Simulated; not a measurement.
The cost of calculations on AlSi5

AlSi5 has 6 atoms, and is taken here as neutral and with spin multiplicity 2. A run at the CCSD(T)/def2-TZVP level (222 basis functions) finished in 12 min, on 4 threads of an Arm Neoverse V2, building on an earlier run.

Neighbour distances: Si–Si 2.34 to 2.74 Å, Al–Si 2.45 to 2.75 Å. Single points, computed with an electronic-structure code. Settings: unrestricted; no search from other starts. Hardware for each run: 4 threads of an Arm Neoverse V2.

Method      Basis                      Energy (hartree)  Correlation energy (hartree)  Dipole (D)  Wall time  Notes
PBE-D4      def2-TZVP (222 functions)  −1689.09627       –                             –           5.5 s      started from an earlier run
r²SCAN-D4   def2-TZVP (222 functions)  −1689.77310       –                             1.43        17 s       started from an earlier run; also forces
HF          6-31G (78 functions)       −1686.19465       –                             –           1.2 s
B3LYP-D4    6-31G (78 functions)       −1689.73188       –                             –           2.0 s
PBE0-D4     def2-TZVP (222 functions)  −1689.22537       –                             –           12 s       started from an earlier run
r²SCAN0-D4  def2-TZVP (222 functions)  −1689.73933       –                             –           22 s       started from an earlier run
B2PLYP      def2-TZVP (222 functions)  −1689.19404       –                             –           17 s       30 frozen orbitals; started from an earlier run
RPA@PBE     def2-TZVP (222 functions)  −1687.49867       −1.05034                      –           8.0 s      30 frozen orbitals; started from an earlier run
CCSD(T)     def2-TZVP (222 functions)  −1687.23209       −0.71417                      –           12 min     30 frozen orbitals; started from an earlier run

At the same numerical settings on the same kind of machine, B3LYP-D4/6-31G took about 1.6 times as long as HF/6-31G. No ratio to HF/6-31G is drawn for the other higher levels, since the runs differ in settings. ⟨S²⟩ of the unrestricted determinant reaches 1.22, against 0.75 for a pure spin state.

The CCSD(T)/def2-TZVP run was launched with:
    dft run in.yaml --threads 4 --pin off --events-out ev --progress --plain --max-ram 4787MiB

Each time is the wall time of a single run on a shared host, where other jobs can slow it. The times of the program are those of a development build of December 2026. The results hold for the settings shown, and need not be converged.
